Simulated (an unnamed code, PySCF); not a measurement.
# What r²SCAN cost for C4H12B2Si

C4H12B2Si (SMILES B[Si]1(B(C)C)CC1) has 19 atoms, and is taken here as neutral and with spin multiplicity 1.

Neighbour distances include: Si–C 1.96 Å, B–Si 1.92 to 1.94 Å, C–C 1.47 Å, B–C 1.58 Å. Single points, computed with the unnamed code. Hardware for each run: 4 threads of an AMD EPYC 9R45 (Zen 5).

| Method | Basis | Energy (hartree) | Wall time | Notes |
| --- | --- | --- | --- | --- |
| r²SCAN-D4 | def2-SVP (162 functions) | −498.37151 | 0.78 s | no search from other starts |
| HF | STO-3G (51 functions) | −490.91344 | 0.12 s |  |

No ratio is drawn from the two times, since the runs differ in settings.

Neighbour distances include: Si–C 1.96 Å, B–Si 1.92 to 1.94 Å, C–C 1.47 Å, B–C 1.58 Å. NMR calculation with field gradients and a triplet excitation, run with PySCF 2.14.0 (with in-house routines). Settings: pcSseg-1 (186 functions); density fitting; PBE0. Result: mean C shielding 163.0 ppm, mean H shielding 28.68 ppm, HOMO–LUMO gap 4.64 eV.

The r²SCAN-D4/def2-SVP run was launched with `dft run input.yaml --threads 4 --pin off --max-ram 7830MiB --events-out events.jsonl --progress --plain --runs-dir runs`.

Times are wall-clock times, each measured once on a host shared with other jobs, which makes it rough. The times of the unnamed code are those of a development build of December 2026. Unless noted, its times include a search for a lower state from other starts. Results belong to these settings; their convergence is not shown here.
